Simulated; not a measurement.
What PBE and CCSD(T) cost for GaBH5S

GaBH5S has 8 atoms, and is taken here with a charge of +1 and with spin multiplicity 1. A run at the CCSD(T)/def2-TZVPP level (191 basis functions) needed 20 s, on 2 threads of an Intel Xeon 6975P-C (Granite Rapids).

Neighbour distances include: Ga–S 2.49 Å, Ga–B 2.08 Å, Ga–H 1.55 Å, S–H 1.35 Å. Single points, run with an electronic-structure code. Settings: def2-TZVPP (191 functions). Each run used 2 threads of an Intel Xeon 6975P-C (Granite Rapids).

Method     Energy (hartree)  Correlation energy (hartree)  HOMO–LUMO gap (eV)  Wall time  Notes
PBE-D4     −2350.10982       –                             –                   1.1 s
r²SCAN-D4  −2350.56306       –                             –                   2.1 s
B3LYP-D4   −2350.71177       –                             –                   1.6 s
PBE0-D4    −2350.19294       –                             5.79                1.6 s
ωB97M-V    −2350.46635       –                             –                   4.3 s
CCSD(T)    −2348.68838       −0.55890                      –                   20 s       15 frozen orbitals

At the same numerical settings on the same kind of machine, r²SCAN-D4 took about 1.9 times as long as PBE-D4, ωB97M-V about 3.9 times and CCSD(T) about 18 times.

The CCSD(T) run was launched with:
    dft run in.yaml --threads 2 --pin off --events-out ev --progress --plain --max-ram 4352MiB

Times are wall-clock times, each measured once on a host shared with other jobs, which makes it rough. The program was a development build of December 2026, and later builds may differ in speed. Unless noted, its times include a search for a lower state from other starts. Results belong to these settings; their convergence is not shown here.
